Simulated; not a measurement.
# What PBE and CCSD(T) cost for Si2HOF2

Si2HOF2 has 6 atoms, and is taken here as neutral and with spin multiplicity 2. A run at the CCSD(T)/def2-SVP level (83 basis functions) finished in 17 s, on 1 thread of an Intel Xeon Platinum 8488C (Sapphire Rapids). Every run below took under a minute.

Neighbour distances: Si–Si 2.23 Å, Si–F 1.61 Å, Si–O 1.67 to 1.76 Å, Si–H 1.51 Å. Single points, computed with an electronic-structure code. Settings: def2-SVP (83 functions); unrestricted. Each run used 1 thread of an Intel Xeon Platinum 8488C (Sapphire Rapids).

| Method | Energy (hartree) | Correlation energy (hartree) | Wall time | Notes |
| --- | --- | --- | --- | --- |
| PBE | −853.63463 | – | 2.4 s |  |
| SVWN5 | −850.10477 | – | 1.2 s |  |
| r²SCAN | −854.02652 | – | 5.7 s |  |
| HF | −851.87688 | – | 1.4 s |  |
| CAM-B3LYP | −854.13109 | – | 4.2 s |  |
| PBE0-D4 | −853.68464 | – | 3.9 s |  |
| ωB97M-V | −854.08806 | – | 14 s |  |
| B2PLYP | −853.73291 | – | 4.2 s | 13 frozen orbitals |
| MP2 | −852.59498 | −0.71810 | 1.4 s | 13 frozen orbitals |
| RPA@PBE | −852.91235 | −1.09602 | 3.6 s | 13 frozen orbitals |
| CCSD(T) | −852.63281 | −0.75593 | 17 s | 13 frozen orbitals |

No ratio to PBE is drawn for the higher levels, because of different settings or searches for a lower state. MP2 gives 95 % of the correlation energy of CCSD(T).

The CCSD(T) run was launched with `dft run molecule.yaml --threads 1 --pin off --max-ram 3480MiB --events-out events.jsonl --progress --plain --runs-dir runs`.

Each time is the wall time of a single run on a shared host, where other jobs can slow it. The times of the program are those of a development build of December 2026. Unless noted, its times include a search for a lower state from other starts. Results belong to these settings; their convergence is not shown here.
